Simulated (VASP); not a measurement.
# MnC53 at 2 levels of theory: results, times and hardware

The system is a supercell of composition MnC53 with a charge of −2 per cell. A run at the r²SCAN level (54 atoms, 3×3×3 k mesh) took 15 min in VASP, with 4 MPI ranks on an Intel Xeon Platinum 8375C (Ice Lake).

Cell: 54 atoms, edges of 7.566 Å, angles of 60°, 5.67 Å³ per atom. Single points with forces, stress, populations and field gradients, run with VASP 6.6.1. Settings: a 3×3×3 k mesh; spin-polarised. Each one ran with 4 MPI ranks on an Intel Xeon Platinum 8375C (Ice Lake).

| Method | Basis | Gap (eV) | Largest force (eV/Å) | Net moment (μB) | Wall time | Notes |
| --- | --- | --- | --- | --- | --- | --- |
| PBE+U | PAW (C, Mn_pv), 520 eV | none | 3.447 | 4.85 | 4.3 min | U = 3.9 eV on Mn |
| r²SCAN | PAW (C, Mn_pv), 580 eV | none | 0.151 | 0.42 | 15 min |  |

No ratio is drawn from the two times, since the runs differ in settings. The time of r²SCAN includes a first step with PBE, which took 4.9 min.

Each step of the r²SCAN run was launched with `mpirun -np 4 vasp_std > vasp.out`.

Times are wall-clock times, each measured once on a host shared with other jobs, which makes it rough. The results hold for the settings shown, and need not be converged.
